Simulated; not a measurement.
# What PBE and CCSD(T) cost for CH4AlNSi

CH4AlNSi (SMILES C[Si]1=[N][AlH]1) has 8 atoms, and is taken here as neutral and with spin multiplicity 1. A run at the CCSD(T)/def2-TZVPP level (202 basis functions) needed 24 s, on 2 threads of an Intel Xeon 6975P-C (Granite Rapids). Every run below took under a minute.

Neighbour distances include: Al–Si 2.25 Å, Si–N 1.67 Å, Si–C 1.87 Å, Al–N 1.78 Å. Single points, run with an electronic-structure code. Settings: def2-TZVPP (202 functions). Hardware for each run: 2 threads of an Intel Xeon 6975P-C (Granite Rapids).

| Method | Energy (hartree) | Correlation energy (hartree) | HOMO–LUMO gap (eV) | Wall time | Notes |
| --- | --- | --- | --- | --- | --- |
| PBE-D4 | −626.80595 | – | – | 1.4 s |  |
| r²SCAN-D4 | −627.09645 | – | – | 3.1 s |  |
| B3LYP-D4 | −627.25665 | – | – | 2.2 s |  |
| PBE0-D4 | −626.85571 | – | 4.36 | 2.1 s |  |
| ωB97M-V | −627.12599 | – | – | 6.0 s |  |
| CCSD(T) | −626.12306 | −0.62335 | – | 24 s | 12 frozen orbitals |

At the same numerical settings on the same kind of machine, r²SCAN-D4 took about 2.1 times as long as PBE-D4, ωB97M-V about 4.1 times and CCSD(T) about 17 times.

The CCSD(T) run was launched with `dft run in.yaml --threads 2 --pin off --events-out ev --progress --plain --max-ram 4352MiB`.

Times are wall-clock times, each measured once on a shared host, where other jobs can slow it. The times of the program are those of a development build of December 2026. Unless noted, its times include a search for a lower state from other starts. The results hold for the settings shown, and need not be converged.
